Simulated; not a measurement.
# WSO3: results and run times by method

WSO3 has 5 atoms, and is taken here with a charge of −2 and with spin multiplicity 3, which need not be its ground state. A run at the PBE0-D4/def2-TZVPD level (209 basis functions) took 34 s, on 4 threads of an Arm Neoverse V1. Every run below took under five minutes.

Neighbour distances: W–S 2.33 Å, W–O 1.79 Å. Single points, run with an electronic-structure code. Settings: def2-TZVPD (209 functions); unrestricted; no search from other starts; core potential. Hardware for each run: 4 threads of an Arm Neoverse V1.
- PBE-D4 (started from an earlier run): 24 s; energy −690.87648 hartree
- r²SCAN-D4 (started from an earlier run): 90 s; energy −691.11369 hartree
- PBE0-D4: 34 s; energy −690.80439 hartree

No ratio to PBE-D4 is drawn for r²SCAN-D4 or PBE0-D4, because of different settings or a start from an earlier run. The highest filled level lies above zero in at least one run, where the extra charge is then held only by the finite basis.

The PBE0-D4 run was launched with `dft run in.yaml --threads 4 --pin off --events-out ev --progress --plain --max-ram 3916MiB`.

Each time is the wall time of a single run on a shared host, where other jobs can slow it. The program was a development build of December 2026, and later builds may differ in speed. The results hold for the settings shown, and need not be converged.
